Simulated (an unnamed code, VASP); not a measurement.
# H24O12: results and run times by method

The system is a disordered cell of composition H24O12. A relaxation of the atoms at the r²SCAN-D3(BJ) level (36 atoms, 1×1×1 k mesh) needed 6.8 min in the unnamed code, on 1 thread of an Arm Neoverse V1.

Starting cell: 36 atoms, edges of 7.114 Å, angles of 90°, 10.00 Å³ per atom. Relaxation of the atoms, computed with the unnamed code. Settings: plane waves to 500 eV with PAW; a 1×1×1 k mesh; no spin polarisation. r²SCAN-D3(BJ) took 6.8 min on 1 thread of an Arm Neoverse V1. Result: gap 5.36 eV.

Cell: 36 atoms, edges of 7.114 Å, angles of 90°, 10.00 Å³ per atom. Its atoms' positions may differ from those above. Single point with forces and stress, run with VASP 6.6.1. Settings: plane waves to 520 eV with PAW (H, O); a 1×1×1 k mesh; no spin polarisation; PBE. Result: gap 4.73 eV, pressure −0.3 GPa, largest force 0.168 eV/Å.

A busy host probably lengthened the run of PBE.

The r²SCAN-D3(BJ) run was launched with `dft run input.yaml --threads 1 --pin off --max-ram 3072MiB --backend cpu --events-out ev --progress --plain --runs-dir out`.

Each time is the wall time of a single run on a shared host, where other jobs can slow it. The unnamed code was a development build of December 2026, and later builds may differ in speed. Gaps lie between the cell's highest filled and lowest empty level on the k mesh. The 1×1×1 mesh is coarse, and a denser one would cost more. Results belong to these settings; their convergence is not shown here.
